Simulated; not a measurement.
Timings for Ge2Si7H13Cl: PBE, CCSD(T) and more

Ge2Si7H13Cl has 23 atoms, and is taken here as neutral and with spin multiplicity 1. A run at the CCSD(T)/def2-TZVPP level finished in 5.8 min, on one NVIDIA H100 GPU and 4 threads of an AMD EPYC 7R13 (Zen 3). Every run below took under ten minutes.

Neighbour distances include: Ge–Ge 2.42 Å, Ge–Si 2.39 to 2.45 Å, Si–Si 2.36 Å, Cl–H 1.30 Å. No bond of normal length joins Ge2Si7H12 and HCl, which come within 2.87 Å. Single points, computed with an electronic-structure code. Settings: def2-TZVPP. Hardware for each run: one NVIDIA H100 GPU and 4 threads of an AMD EPYC 7R13 (Zen 3).

Method     Energy (hartree)  Dipole (D)  Wall time  Notes
LDA        −6632.65828       2.33        5.0 s      also forces
PBE-D4     −6646.79952       2.51        5.8 s      also forces
B97M-V     −6647.21253       2.86        7.6 s      also forces
r²SCAN-D4  −6648.40390       2.60        5.3 s      also forces
B3LYP-D4   −6648.92586       2.68        6.3 s      also forces
PBE0-D4    −6647.13958       2.64        8.0 s      also forces
ωB97M-V    −6648.18315       2.84        9.9 s      also forces
PBE-QIDH   −6645.75337       –           9.0 s
MP2        −6641.99187       –           6.5 s
CCSD(T)    −6642.19448       –           5.8 min

No ratio to PBE-D4 is drawn for the higher levels, because of different settings or a GPU on a shared host.

Times are wall-clock times, each measured once on a host shared with other jobs, which makes it rough. Other jobs may have used the GPU too. The program was a development build of December 2026, and later builds may differ in speed. Unless noted, its times include a search for a lower state from other starts. The results hold for the settings shown, and need not be converged.
